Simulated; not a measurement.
The cost of calculations on C2H8ClNOSn

C2H8ClNOSn (SMILES C[NH][SnH]([Cl])[O]C) has 14 atoms, and is taken here as neutral and with spin multiplicity 1. A run at the CCSD(T)/def2-TZVPP level (328 basis functions) finished in 17 s, on one NVIDIA H100 GPU and 2 threads of an AMD EPYC 7R13 (Zen 3). Every run below took under a minute.

Neighbour distances include: Sn–Cl 2.35 Å, Sn–O 1.95 Å, Sn–N 2.00 Å, C–O 1.41 Å. Single points, run with an electronic-structure code. Settings: core potential. Each run used one NVIDIA H100 GPU and 2 threads of an AMD EPYC 7R13 (Zen 3).

Method     Basis                       Energy (hartree)  Correlation energy (hartree)  HOMO–LUMO gap (eV)  Dipole (D)  Wall time  Notes
PBE-D4     def2-TZVPP (328 functions)  −885.20474        –                             3.95                1.85        9.0 s      also forces
r²SCAN-D4  def2-TZVPP (328 functions)  −885.58246        –                             4.49                1.86        8.5 s      also forces
PBE0-D4    def2-TZVPP (328 functions)  −885.26615        –                             6.30                –           5.5 s
ωB97M-V    def2-TZVPP (328 functions)  −885.48237        –                             10.56               1.75        7.5 s      also forces
ωB97X-V    def2-TZVPP (328 functions)  −885.49751        –                             10.85               –           8.5 s
B2PLYP     def2-TZVPP (328 functions)  −885.13860        –                             –                   –           8.5 s      13 frozen orbitals
MP2        def2-QZVPP (620 functions)  −884.33252        −1.60739                      –                   –           11 s       13 frozen orbitals
CCSD(T)    def2-TZVPP (328 functions)  −884.10966        −1.41057                      –                   –           17 s       13 frozen orbitals

No ratio to PBE-D4/def2-TZVPP is drawn for the higher levels, because of different settings or a GPU on a shared host.

The CCSD(T)/def2-TZVPP run was launched with:
    dft run in.yaml --threads 2 --pin off --events-out ev --progress --plain --max-ram 32768MiB --backend cuda --devices 0, --max-vram 18GiB

Times are wall-clock times, each measured once on a shared host, where other jobs can slow it. Other jobs may have used the GPU too. The times of the program are those of a development build of December 2026. Unless noted, its times include a search for a lower state from other starts. The results hold for the settings shown, and need not be converged.
